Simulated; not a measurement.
# Timings for NaNb2AsO8: PBE and r²SCAN

The system is a periodic cell of composition NaNb2AsO8. A run at the r²SCAN level (48 atoms, 5×3×2 k mesh) took 8.9 min, on 1 thread of an Arm Neoverse V2.

Cell: 48 atoms, space group P2_1/c, edges of 4.982, 8.760 and 15.352 Å, angles of 90°, 100.2° and 90°, 13.74 Å³ per atom. Single points with forces, stress, populations and field gradients, computed with an electronic-structure code. Settings: a 5×3×2 k mesh; no spin polarisation. Each one ran with 1 thread of an Arm Neoverse V2.

| Method | Basis | Gap (eV) | Pressure (GPa) | Largest force (eV/Å) | Wall time | Notes |
| --- | --- | --- | --- | --- | --- | --- |
| PBE | PAW, 420 eV | 2.77 | −3.8 | 1.036 | 5.5 min | also fields on a grid |
| r²SCAN | PAW, 500 eV | 3.17 | −8.6 | 1.484 | 8.9 min |  |

No cost ratio is given, since the runs differ in settings. The forces show that the atoms are well away from equilibrium.

The r²SCAN run was launched with `dft run input.yaml --threads 1 --pin off --max-ram 3072MiB --backend cpu --events-out ev --progress --plain --runs-dir out`.

Each time is the wall time of a single run on a host shared with other jobs, which makes it rough. The program was a development build of December 2026, and later builds may differ in speed. Gaps are read on the k mesh, which can miss the band edges. Results belong to these settings; their convergence is not shown here.
